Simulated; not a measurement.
# What PBEsol and r²SCAN cost for In7GaP8

The system is a periodic cell of composition In7GaP8. A run at the r²SCAN level (64 atoms, 1×1×1 shifted k mesh) finished in 8.2 s, on one NVIDIA H100 GPU and 4 threads of an AMD EPYC 7R13 (Zen 3). Every run below took under a minute.

Cell: 64 atoms, space group Cm, edges of 11.645 Å, angles of 90°, 24.67 Å³ per atom. Single point with forces, populations and analysis of states, computed with an electronic-structure code. Settings: plane waves to 500 eV with PAW; a 1×1×1 shifted k mesh; no spin polarisation; symmetry off. r²SCAN took 8.2 s on one NVIDIA H100 GPU and 4 threads of an AMD EPYC 7R13 (Zen 3). Result: gap 2.06 eV, largest force 0.049 eV/Å.

Starting cell: 64 atoms, space group P1, edges of 11.651 Å, angles of 90°, 24.71 Å³ per atom. Relaxation of the atoms and part of the cell, computed with an electronic-structure code. Further output: populations and fields on a grid. Settings: plane waves to 420 eV with PAW; a 1×1×1 shifted k mesh; no spin polarisation; symmetry off. PBEsol took 11 s on one NVIDIA H100 GPU and 4 threads of an AMD EPYC 7R13 (Zen 3). Result: relaxed volume 24.67 Å³/atom, gap 1.61 eV.

The r²SCAN run was launched with `dft run in.yaml --threads 4 --pin off --max-ram 42750MiB --runs-dir r --events-out ev --progress --plain --backend cuda --devices 0, --max-vram 37GiB`.

Each time is the wall time of a single run on a host shared with other jobs, which makes it rough. Other jobs may have used the GPU too. The times of the program are those of a development build of December 2026. Gaps are read on the k mesh, which can miss the band edges. Results belong to these settings; their convergence is not shown here.
